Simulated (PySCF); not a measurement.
Timings for TiH2O2F2: RPA@PBE and G₀W₀@PBE0

The system is TiH2O2F2 in a periodic box. A run at the G₀W₀@PBE0 level (7 atoms, 1×1×1 k mesh) took 68 s in PySCF, on 2 threads of an Intel Xeon at 2.5 GHz (Skylake/Cascade Lake), building on an earlier run. Every run below took under five minutes.

Cell: 7 atoms, edges of 14.000, 12.000 and 12.000 Å, angles of 90°. Single points, run with PySCF 2.14.0. Settings: Gaussian basis def2-svp (all-electron); a 1×1×1 k mesh; no spin polarisation; integrals read from an earlier run. Each one ran with 2 threads of an Intel Xeon at 2.5 GHz (Skylake/Cascade Lake).

Method     Gap (eV)  Correlation energy (eV/atom)  Wall time  Notes
RPA@PBE    –         −6.115                        1.8 min    9 frozen bands; time includes a second solve with a finite-size correction
G₀W₀@PBE0  12.49     –                             68 s       9 frozen bands

No cost ratio is given, because of a start from an earlier run. The 12.49 eV of G₀W₀@PBE0 is a quasiparticle gap; its starting point has 7.62 eV.

The G₀W₀@PBE0 run was launched with:
    OMP_NUM_THREADS=2 python -u run.py > log

Times are wall-clock times, each measured once on a host shared with other jobs, which makes it rough. Gaps lie between the cell's highest filled and lowest empty level on the k mesh. The results hold for the settings shown, and need not be converged.
